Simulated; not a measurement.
# How long does CCSD(T) take for C2H5BLi?

C2H5BLi has 9 atoms, and is taken here with a charge of −1 and with spin multiplicity 1. A run at the CCSD(T)/def2-SVPD level (112 basis functions) finished in 6.0 s, on 2 threads of an Intel Xeon 6975P-C (Granite Rapids).

Neighbour distances include: C–C 1.23 Å, B–C 1.57 Å, Li–C 2.16 to 2.47 Å, Li–B 2.49 Å. Single points, run with an electronic-structure code. Hardware for each run: 2 threads of an Intel Xeon 6975P-C (Granite Rapids).

| Method | Basis | Energy (hartree) | Correlation energy (hartree) | HOMO–LUMO gap (eV) | Wall time | Notes |
| --- | --- | --- | --- | --- | --- | --- |
| PBE0 | def2-TZVPD (173 functions) | −111.44886 | – | 4.58 | 2.1 s | also forces |
| MP2 | def2-TZVPPD (218 functions) | −111.29037 | −0.51536 | – | 4.8 s | 3 frozen orbitals |
| CCSD(T) | def2-SVPD (112 functions) | −111.13486 | −0.47910 | – | 6.0 s | 3 frozen orbitals |

No ratio to PBE0/def2-TZVPD is drawn for MP2/def2-TZVPPD or CCSD(T)/def2-SVPD, since the runs differ in settings.

The CCSD(T)/def2-SVPD run was launched with `dft run input.yaml --threads 2 --pin off --max-ram 4350MiB --events-out events.jsonl --progress --plain --runs-dir runs`.

Times are wall-clock times, each measured once on a shared host, where other jobs can slow it. The program was a development build of December 2026, and later builds may differ in speed. Unless noted, its times include a search for a lower state from other starts. The results hold for the settings shown, and need not be converged.
